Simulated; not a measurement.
# The cost of calculations on Si27C26

The system is a supercell of composition Si27C26 with a charge of +2 per cell. A run at the HSE06 level (53 atoms, 1×1×1 shifted k mesh) needed 16 s, on 8 threads of an Intel Xeon 6975P-C (Granite Rapids). Every run below took under a minute.

Cell: 53 atoms, edges of 9.291 Å, angles of 60°, 10.70 Å³ per atom. Single points with forces, run with an electronic-structure code. Settings: no spin polarisation. Each run used 8 threads of an Intel Xeon 6975P-C (Granite Rapids).
- PBE (plane waves to 420 eV with PAW (an earlier set); 2×2×2 shifted mesh): 4.4 s; gap 1.72 eV, largest force 0.306 eV/Å
- r²SCAN (plane waves to 500 eV with PAW (an earlier set); 1×1×1 shifted mesh): 3.4 s; gap 2.50 eV, largest force 0.132 eV/Å
- HSE06 (plane waves to 420 eV with PAW (an earlier set); 1×1×1 shifted mesh): 16 s; largest force 0.210 eV/Å

No ratio to PBE is drawn for r²SCAN or HSE06, since the runs differ in settings. At one k point in this cell, the results of HSE06 may be off.

The HSE06 run was launched with `dft run input.yaml --threads 8 --pin off --max-ram 18841MiB --backend cpu --events-out ev --progress --plain --runs-dir out`.

Each time is the wall time of a single run on a host shared with other jobs, which makes it rough. The times of the program are those of a development build of December 2026. Gaps lie between the cell's highest filled and lowest empty level on the k mesh. The 1×1×1 mesh is coarse, and a denser one would cost more. The results hold for the settings shown, and need not be converged.
